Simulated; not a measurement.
# How long does r²SCAN take for V3Se4F?

The system is a crystal of composition V3Se4F. A run at the r²SCAN level (8 atoms, 6×6×6 k mesh) needed 9.3 min, on 1 thread of an Arm Neoverse V1. Every run below took under ten minutes.

Cell: 8 atoms, space group P-43m, edges of 5.439 Å, angles of 90°, 20.11 Å³ per atom. Single points with forces, stress and populations, run with an electronic-structure code. Settings: a 6×6×6 k mesh; spin-polarised. Each run used 1 thread of an Arm Neoverse V1.

| Method | Basis | Gap (eV) | Pressure (GPa) | Largest force (eV/Å) | Net moment (μB) | Wall time | Notes |
| --- | --- | --- | --- | --- | --- | --- | --- |
| PBE | PAW, 420 eV | none | 0.0 | 0.002 | 6.00 | 6.5 min | also bands on a path, DOS, Bader charges and fields on a grid |
| r²SCAN | PAW, 500 eV | none | 2.0 | 0.403 | 6.00 | 9.3 min |  |

No ratio is drawn from the two times, since the runs differ in settings.

The r²SCAN run was launched with `dft run input.yaml --threads 1 --pin off --max-ram 2560MiB --backend cpu --events-out ev --progress --plain --runs-dir out`.

Times are wall-clock times, each measured once on a host shared with other jobs, which makes it rough. The program was a development build of December 2026, and later builds may differ in speed. With spin, its times can include a search for a lower state. Some runs may not have reached the lowest state. Results belong to these settings; their convergence is not shown here.
